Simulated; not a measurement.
# C2H7ISi at 11 levels of theory: results, times and hardware

C2H7ISi (SMILES C[SiH2]CI) has 11 atoms, and is taken here as neutral and with spin multiplicity 1. A run at the CCSD(T)/def2-TZVPP level (252 basis functions) took 4.3 min, on 4 threads of an Arm Neoverse V1. Every run below took under five minutes.

Neighbour distances: C–I 2.14 Å, Si–C 1.86 to 1.88 Å, Si–H 1.49 Å, C–H 1.09 Å. Single points, computed with an electronic-structure code. Settings: core potential. Hardware for each run: 4 threads of an Arm Neoverse V1.

| Method | Basis | Energy (hartree) | Correlation energy (hartree) | HOMO–LUMO gap (eV) | Dipole (D) | Wall time | Notes |
| --- | --- | --- | --- | --- | --- | --- | --- |
| BLYP-D4 | def2-TZVPP (252 functions) | −667.58441 | – | 4.14 | – | 2.4 s |  |
| revPBE-D4 | def2-TZVPP (252 functions) | −667.65821 | – | 4.23 | – | 2.5 s |  |
| B97M-V | def2-TZVPP (252 functions) | −667.59295 | – | 4.74 | – | 12 s |  |
| r²SCAN-D4 | def2-TZVPP (252 functions) | −667.71884 | – | 4.67 | 1.44 | 6.0 s | also forces |
| HSE06-D4 | def2-TZVPP (252 functions) | −667.46214 | – | 5.46 | – | 3.9 s |  |
| PBE0-D4 | def2-TZVPP (252 functions) | −667.47624 | – | 6.23 | – | 3.8 s |  |
| ωB97X-V | def2-TZVPP (252 functions) | −667.60047 | – | 10.59 | – | 9.5 s |  |
| B2PLYP | def2-TZVPP (252 functions) | −667.31050 | – | – | – | 7.5 s | 11 frozen orbitals |
| MP2 | def2-QZVPP (476 functions) | −666.65874 | −1.18529 | – | – | 26 s | 11 frozen orbitals |
| RPA@PBE | def2-TZVPP (252 functions) | −666.88839 | −1.47479 | – | – | 7.5 s | 11 frozen orbitals |
| CCSD(T) | def2-TZVPP (252 functions) | −666.48577 | −1.02652 | – | – | 4.3 min | 11 frozen orbitals |

On like hardware and at like settings, B2PLYP/def2-TZVPP took about 3.1 times as long as BLYP-D4/def2-TZVPP, RPA@PBE/def2-TZVPP about 3.1 times and CCSD(T)/def2-TZVPP about 110 times. No ratio to BLYP-D4/def2-TZVPP is drawn for r²SCAN-D4/def2-TZVPP or MP2/def2-QZVPP, since the runs differ in settings.

The CCSD(T)/def2-TZVPP run was launched with `dft run in.yaml --threads 4 --pin off --events-out ev --progress --plain --max-ram 10444MiB`.

Each time is the wall time of a single run on a shared host, where other jobs can slow it. The program was a development build of December 2026, and later builds may differ in speed. Unless noted, its times include a search for a lower state from other starts. The results hold for the settings shown, and need not be converged.
